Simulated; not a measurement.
GaPNH at 10 levels of theory: results, times and hardware

GaPNH has 4 atoms, and is taken here as neutral and with spin multiplicity 1. A run at the CCSDT(Q)/cc-pVDZ level (64 basis functions) finished in 54 s, on 1 thread of an Arm Neoverse V2.

Neighbour distances: Ga–N 1.82 Å, P–N 1.53 Å, Ga–H 1.58 Å. Single points, computed with an electronic-structure code. Settings: cc-pVDZ (64 functions). Each one ran with 1 thread of an Arm Neoverse V2.

Method    Energy (hartree)  Correlation energy (hartree)  Wall time  Notes
PBE       −2320.95466       –                             7.5 s      unrestricted
r²SCAN    −2321.39228       –                             54 s       unrestricted
HF        −2318.93178       –                             11 s       unrestricted
B3LYP     −2321.52720       –                             20 s       unrestricted
PBE0      −2321.00818       –                             19 s       unrestricted
ωB97M-V   −2321.31478       –                             80 s       unrestricted
B2PLYP    −2320.85715       –                             37 s       20 frozen orbitals; unrestricted
RPA@PBE   −2319.41473       −0.56655                      12 s       20 frozen orbitals; unrestricted
CCSD(T)   −2319.28197       −0.39847                      16 s       20 frozen orbitals
CCSDT(Q)  −2319.28647       −0.40297                      54 s       20 frozen orbitals

With matching settings and hardware, CCSDT(Q) took about 3.4 times as long as CCSD(T). ⟨S²⟩ of the unrestricted determinant reaches 1.15, against 0.00 for a pure spin state. CCSDT(Q) lies 4.50 millihartree below CCSD(T).

The CCSDT(Q) run was launched with:
    dft run in.yaml --threads 1 --pin off --events-out ev --progress --plain --max-ram 2393MiB

Times are wall-clock times, each measured once on a host shared with other jobs, which makes it rough. The times of the program are those of a development build of December 2026. Unless noted, its times include a search for a lower state from other starts. The results hold for the settings shown, and need not be converged.
